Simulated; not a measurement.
# The cost of calculations on C5H6N2OSi

C5H6N2OSi (SMILES c1cc2c(cn1)N[SiH2]O2) has 15 atoms, and is taken here as neutral and with spin multiplicity 1. A run at the CCSD(T)/def2-SVP level (160 basis functions) needed 62 s, on 4 threads of an Arm Neoverse V1.

Neighbour distances include: Si–O 1.72 Å, Si–N 1.76 Å, C–O 1.37 Å, C–N 1.34 to 1.40 Å. Single points, computed with an electronic-structure code. Hardware for each run: 4 threads of an Arm Neoverse V1.
- PBE0 (def2-SVPD, 235 functions; also forces): 9.3 s; energy −667.52005 hartree, HOMO–LUMO gap 5.75 eV, dipole 3.66 D
- MP2 (def2-TZVPP, 374 functions; 13 frozen orbitals): 16 s; energy −667.26212 hartree, correlation energy −1.52673 hartree
- CCSD(T) (def2-SVP, 160 functions; 13 frozen orbitals): 62 s; energy −666.53354 hartree, correlation energy −1.33414 hartree

No ratio to PBE0/def2-SVPD is drawn for MP2/def2-TZVPP or CCSD(T)/def2-SVP, since the runs differ in settings.

Another geometry was used too. Neighbour distances include: Si–O 1.65 Å, Si–N 1.74 Å, C–O 1.36 Å, C–N 1.32 to 1.38 Å. Single point, computed with an electronic-structure code. Settings: def2-SVP (160 functions); no search from other starts. r²SCAN-D4 took 2.7 s on 4 threads of an Arm Neoverse V1. Result: energy −667.81166 hartree.

The CCSD(T)/def2-SVP run was launched with `dft run input.yaml --threads 4 --pin off --max-ram 7830MiB --events-out events.jsonl --progress --plain --runs-dir runs`.

Each time is the wall time of a single run on a shared host, where other jobs can slow it. The times of the program are those of a development build of December 2026. Unless noted, its times include a search for a lower state from other starts. The results hold for the settings shown, and need not be converged.
